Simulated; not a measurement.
The cost of calculations on Si32C30Sb

The system is a supercell of composition Si32C30Sb with a charge of −2 per cell. A run at the HSE06 level (63 atoms, 1×1×1 shifted k mesh) needed 4.8 min, on 7 threads of an Arm Neoverse V2.

Cell: 63 atoms, edges of 8.714 Å, angles of 90°, 10.50 Å³ per atom. Single points with forces, populations and analysis of states, run with an electronic-structure code. Settings: a 1×1×1 shifted k mesh; spin-polarised; symmetry off. Each one ran with 7 threads of an Arm Neoverse V2.

Method  Basis        Gap (eV)  Largest force (eV/Å)  Net moment (μB)  Wall time
r²SCAN  PAW, 500 eV  0.60      0.434                 1.00             53 s
HSE06   PAW, 420 eV  –         0.310                 –                4.8 min

No ratio is drawn from the two times, since the runs differ in settings. At one k point in this cell, the results of HSE06 may be off.

The HSE06 run was launched with:
    dft run in.yaml --threads 7 --pin off --max-ram 13300MiB --runs-dir r --events-out ev --progress --plain

Each time is the wall time of a single run on a host shared with other jobs, which makes it rough. The program was a development build of December 2026, and later builds may differ in speed. With spin, its times can include a search for a lower state. Gaps lie between the cell's highest filled and lowest empty level on the k mesh. The 1×1×1 mesh is coarse, and a denser one would cost more. The results hold for the settings shown, and need not be converged.
